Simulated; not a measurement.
What HF and r²SCAN cost for SnSiNH4F

SnSiNH4F has 8 atoms, and is taken here as neutral and with spin multiplicity 1. A run at the r²SCAN-D4/def2-SVP level (92 basis functions) took 1.7 s, on 1 thread of an Intel Xeon 6975P-C (Granite Rapids). Every run below took under ten seconds.

Neighbour distances: Sn–N 1.82 Å, Si–F 1.61 Å, Si–H 1.45 Å, N–H 1.01 Å. No bond of normal length joins SiH3F and SnNH, which come within 3.16 Å. Single points, computed with an electronic-structure code. Each run used 1 thread of an Intel Xeon 6975P-C (Granite Rapids).

Method     Basis                    Energy (hartree)  HOMO–LUMO gap (eV)  Wall time  Notes
r²SCAN-D4  def2-SVP (92 functions)  −660.55358        3.99                1.7 s      no search from other starts; core potential
HF         STO-3G (50 functions)    −6402.91801       –                   0.73 s

No ratio is drawn from the two times, since the runs differ in settings.

The r²SCAN-D4/def2-SVP run was launched with:
    dft run input.yaml --threads 1 --pin off --max-ram 2610MiB --events-out events.jsonl --progress --plain --runs-dir runs

Each time is the wall time of a single run on a shared host, where other jobs can slow it. The times of the program are those of a development build of December 2026. Unless noted, its times include a search for a lower state from other starts. Results belong to these settings; their convergence is not shown here.
